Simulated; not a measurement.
# What HF and r²SCAN cost for ZnBSi2H7

ZnBSi2H7 has 11 atoms, and is taken here as neutral and with spin multiplicity 1. A run at the r²SCAN-D4/def2-SVP level (116 basis functions) needed 3.3 s, on 2 threads of an Arm Neoverse V1.

Neighbour distances include: Zn–Si 2.71 Å, Zn–B 2.15 Å, B–Si 1.89 to 1.98 Å, Zn–H 1.60 Å. Single points, run with an electronic-structure code. Each one ran with 2 threads of an Arm Neoverse V1.

| Method | Basis | Energy (hartree) | Wall time | Notes |
| --- | --- | --- | --- | --- |
| r²SCAN-D4 | def2-SVP (116 functions) | −2386.83190 | 3.3 s | no search from other starts |
| HF | STO-3G (48 functions) | −2356.82530 | 2.2 s |  |

No cost ratio is given, since the runs differ in settings.

The r²SCAN-D4/def2-SVP run was launched with `dft run input.yaml --threads 2 --pin off --max-ram 4350MiB --events-out events.jsonl --progress --plain --runs-dir runs`.

Times are wall-clock times, each measured once on a host shared with other jobs, which makes it rough. The times of the program are those of a development build of December 2026. Unless noted, its times include a search for a lower state from other starts. The results hold for the settings shown, and need not be converged.
